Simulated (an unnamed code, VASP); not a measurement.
# Timings for HfGeF: PBE and r²SCAN

The system is a crystal of composition HfGeF. A run at the r²SCAN level (6 atoms, 10×10×5 k mesh) needed 11 min in VASP, with 1 MPI rank on an AMD EPYC (Zen 5).

Starting cell: 6 atoms, space group P4/nmm, edges of 3.370, 3.370 and 7.401 Å, angles of 90°, 14.01 Å³ per atom. Relaxation of cell and atoms, run with the unnamed code. Settings: plane waves to 420 eV with PAW; a 5×5×3 k mesh; no spin polarisation; PBE. Result: relaxed volume 17.97 Å³/atom, no gap.

Another cell: 6 atoms, space group P4/nmm, edges of 3.394, 3.394 and 7.543 Å, angles of 90°, 14.48 Å³ per atom. Single point with forces and stress, run with VASP 6.6.1. Settings: plane waves to 660 eV with PAW (F, Ge_d, Hf_pv); a 10×10×5 k mesh; no spin polarisation. r²SCAN took 11 min with 1 MPI rank on an AMD EPYC (Zen 5). Result: no gap, pressure 13.5 GPa, largest force 1.416 eV/Å.

The forces show that the atoms are well away from equilibrium. The time of r²SCAN includes a first step with PBE, which took 2.7 min.

Each step of the r²SCAN run was launched with `mpirun -np 1 vasp_std > vasp.out`.

Each time is the wall time of a single run on a shared host, where other jobs can slow it. Results belong to these settings; their convergence is not shown here.
